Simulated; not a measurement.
# The cost of calculations on MoN

MoN has 2 atoms, and is taken here as neutral and with spin multiplicity 2. A run at the B2PLYP/def2-QZVPP level (138 basis functions) needed 7.0 s, on one NVIDIA H100 GPU and 2 threads of an AMD EPYC 7R13 (Zen 3). Every run below took under five minutes.

Neighbour distances: Mo–N 1.60 Å. Single points, computed with an electronic-structure code. Settings: core potential.

| Method | Basis | Energy (hartree) | Correlation energy (hartree) | Wall time | Hardware | Notes |
| --- | --- | --- | --- | --- | --- | --- |
| PBE | def2-SVP (45 functions) | −122.77236 | – | 8.5 s | 1 thread, Arm Neoverse V1 | unrestricted |
| r²SCAN | def2-SVP (45 functions) | −122.80456 | – | 26 s | 1 thread, Arm Neoverse V1 | unrestricted |
| HF | def2-SVP (45 functions) | −121.83772 | – | 2.6 s | 1 thread, Arm Neoverse V1 | unrestricted |
| B3LYP | def2-SVP (45 functions) | −122.81982 | – | 9.5 s | 1 thread, Arm Neoverse V1 | unrestricted |
| PBE0 | def2-SVP (45 functions) | −122.71846 | – | 9.0 s | 1 thread, Arm Neoverse V1 | unrestricted |
| ωB97M-V | def2-SVP (45 functions) | −122.68277 | – | 40 s | 1 thread, Arm Neoverse V1 | unrestricted |
| B2PLYP | def2-SVP (45 functions) | −122.57504 | – | 11 s | 1 thread, Arm Neoverse V1 | 5 frozen orbitals; unrestricted |
| B2PLYP | def2-QZVPP (138 functions) | −122.69880 | – | 7.0 s | 1 × NVIDIA H100 + 2 threads, AMD EPYC 7R13 (Zen 3) | 5 frozen orbitals; unrestricted |
| MP2 | def2-SVP (45 functions) | −122.31269 | −0.44724 | 0.66 s | 1 thread, Arm Neoverse V1 | no frozen orbitals; unrestricted; no search from other starts; density fitting; scalar-relativistic; also forces |
| RPA@PBE | def2-SVP (45 functions) | −122.27797 | −0.49637 | 12 s | 1 thread, Arm Neoverse V1 | 5 frozen orbitals; unrestricted |
| CCSD(T) | def2-SVP (45 functions) | −122.14000 | −0.34777 | 14 s | 1 thread, Arm Neoverse V1 | 5 frozen orbitals; restricted open-shell |
| CCSDT(Q) | def2-SVP (45 functions) | −122.14407 | −0.35184 | 98 s | 1 thread, Arm Neoverse V1 | 5 frozen orbitals; restricted open-shell |

No ratio to PBE/def2-SVP is drawn for the higher levels, because of different hardware or settings or searches for a lower state. ⟨S²⟩ of the unrestricted determinant reaches 2.38, against 0.75 for a pure spin state. CCSDT(Q)/def2-SVP lies 4.07 millihartree below CCSD(T)/def2-SVP.

The B2PLYP/def2-QZVPP run was launched with `dft run in.yaml --threads 2 --pin off --events-out ev --progress --plain --max-ram 24576MiB --backend cuda --devices 0, --max-vram 18GiB`.

Times are wall-clock times, each measured once on a host shared with other jobs, which makes it rough. Other jobs may have used the GPU too. The times of the program are those of a development build of December 2026. Unless noted, its times include a search for a lower state from other starts. The results hold for the settings shown, and need not be converged.
